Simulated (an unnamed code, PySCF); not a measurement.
# What BLYP and CCSD(T) cost for CH2FNSSi

CH2FNSSi has 7 atoms, and is taken here as neutral and with spin multiplicity 1. A run at the CCSD(T)/cc-pVDZ level (88 basis functions) needed 23 s in the unnamed code, on 1 thread of an Arm Neoverse V2.

Neighbour distances include: Si–S 2.17 Å, C–S 1.78 Å, Si–N 1.75 Å, Si–C 2.19 Å. Single points, computed with the unnamed code. Settings: cc-pVDZ (88 functions). Each one ran with 1 thread of an Arm Neoverse V2.

| Method | Energy (hartree) | Correlation energy (hartree) | HOMO–LUMO gap (eV) | Wall time | Notes |
| --- | --- | --- | --- | --- | --- |
| BLYP | −881.55173 | – | 4.95 | 7.8 s |  |
| SVWN5 | −877.66161 | – | 4.90 | 5.1 s |  |
| r²SCAN | −881.45897 | – | 5.56 | 17 s |  |
| HF | −879.39400 | – | 13.36 | 3.6 s |  |
| B3LYP | −881.62784 | – | 6.65 | 9.6 s |  |
| CAM-B3LYP | −881.53961 | – | 9.50 | 9.9 s |  |
| PBE0 | −881.14186 | – | 7.12 | 9.6 s |  |
| B2PLYP | −881.16917 | – | – | 14 s | 13 frozen orbitals |
| MP2 | −880.08757 | −0.69356 | – | 4.2 s | 13 frozen orbitals |
| CCSD(T) | −880.14259 | −0.74859 | – | 23 s | 13 frozen orbitals |

With matching settings and hardware, PBE0 took about 1.2 times as long as BLYP, B2PLYP about 1.8 times and MP2 about 0.54 times. A ratio under one can come from fewer iterations or a quieter host. No ratio to BLYP is drawn for CCSD(T), since the runs differ in settings. MP2 gives 93 % of the correlation energy of CCSD(T).

The geometry is the same as above. Single points, computed with PySCF 2.14.0. Each one ran with 1 thread of an Intel Xeon at 2.7 GHz.

| Method | Basis | Energy (hartree) | Correlation energy (hartree) | HOMO–LUMO gap (eV) | Dipole (D) | Notes |
| --- | --- | --- | --- | --- | --- | --- |
| BLYP | pcseg-1 (88 functions) | −881.49856 | – | 4.91 | 2.45 | also forces |
| TPSSh | pcseg-1 (88 functions) | −881.55956 | – | 6.05 | 2.61 | also forces |
| B2PLYP | cc-pVTZ (186 functions) | −881.32816 | – | – | – | 13 frozen orbitals |
| CCSD(T) | pcseg-1 (88 functions) | −880.00281 | −0.73273 | – | – | 13 frozen orbitals |

The CCSD(T)/cc-pVDZ run was launched with `dft run in.yaml --threads 1 --pin off --max-ram 2610MiB --events-out events.jsonl --progress --plain --runs-dir runs`.

Times are wall-clock times, each measured once on a host shared with other jobs, which makes it rough. The times of the unnamed code are those of a development build of December 2026. Unless noted, its times include a search for a lower state from other starts. Results belong to these settings; their convergence is not shown here.
